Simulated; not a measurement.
# ScCrC2: results and run times by method

The system is a crystal of composition ScCrC2. A relaxation of cell and atoms at the r²SCAN level (8 atoms, 15×15×4 k mesh) took 3.0 min, on 1 thread of an Arm Neoverse V2. Every run below took under five minutes.

Starting cell: 8 atoms, space group P6_3/mmc, edges of 3.246, 3.246 and 9.011 Å, angles of 90°, 90° and 120°, 10.28 Å³ per atom. Relaxations of cell and atoms, run with an electronic-structure code. Settings: a 15×15×4 k mesh; no spin polarisation.

| Method | Basis | Relaxed volume (Å³/atom) | Gap (eV) | Wall time | Hardware | Notes |
| --- | --- | --- | --- | --- | --- | --- |
| PBE | PAW, 420 eV | 10.33 | none | 68 s | 1 thread, Intel Xeon Platinum 8488C (Sapphire Rapids) | also fields on a grid |
| r²SCAN | PAW, 500 eV | 10.23 | none | 3.0 min | 1 thread, Arm Neoverse V2 |  |

No ratio is drawn from the two times, since the runs differ in hardware and settings.

The r²SCAN run was launched with `dft run input.yaml --threads 1 --pin off --max-ram 2560MiB --backend cpu --events-out ev --progress --plain --runs-dir out`.

Times are wall-clock times, each measured once on a shared host, where other jobs can slow it. The program was a development build of December 2026, and later builds may differ in speed. The results hold for the settings shown, and need not be converged.
